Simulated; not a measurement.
# Ca3Mg5O8: results and run times by method

The system is a periodic cell of composition Ca3Mg5O8. A run at the r²SCAN level (64 atoms, 1×1×1 shifted k mesh) finished in 5.4 s, on one NVIDIA GB300 GPU and 8 threads of an Arm Neoverse V2. Every run below took under ten seconds.

Cell: 64 atoms, space group P1, edges of 8.908 Å, angles of 90°, 11.05 Å³ per atom. Single point with forces, populations and analysis of states, run with an electronic-structure code. Settings: plane waves to 500 eV with PAW; a 1×1×1 shifted k mesh; no spin polarisation; symmetry off. r²SCAN took 5.4 s on one NVIDIA GB300 GPU and 8 threads of an Arm Neoverse V2. Result: gap 5.91 eV, largest force 0.152 eV/Å.

Starting cell: 64 atoms, space group P1, edges of 8.849 Å, angles of 90°, 10.83 Å³ per atom. Relaxation of the atoms and part of the cell, run with an electronic-structure code. Further output: populations. Settings: plane waves to 420 eV with PAW; a 1×1×1 shifted k mesh; no spin polarisation; symmetry off. PBEsol took 8.6 s on one NVIDIA GB300 GPU and 8 threads of an Arm Neoverse V2. Result: relaxed volume 11.05 Å³/atom, gap 5.10 eV.

The r²SCAN run was launched with `dft run in.yaml --threads 8 --pin off --max-ram 118750MiB --runs-dir r --events-out ev --progress --plain --backend cuda --devices 0,`.

Times are wall-clock times, each measured once on a shared host, where other jobs can slow it. Other jobs may have used the GPU too. The times of the program are those of a development build of December 2026. Gaps are read on the k mesh, which can miss the band edges. The 1×1×1 mesh is coarse, and a denser one would cost more. The results hold for the settings shown, and need not be converged.
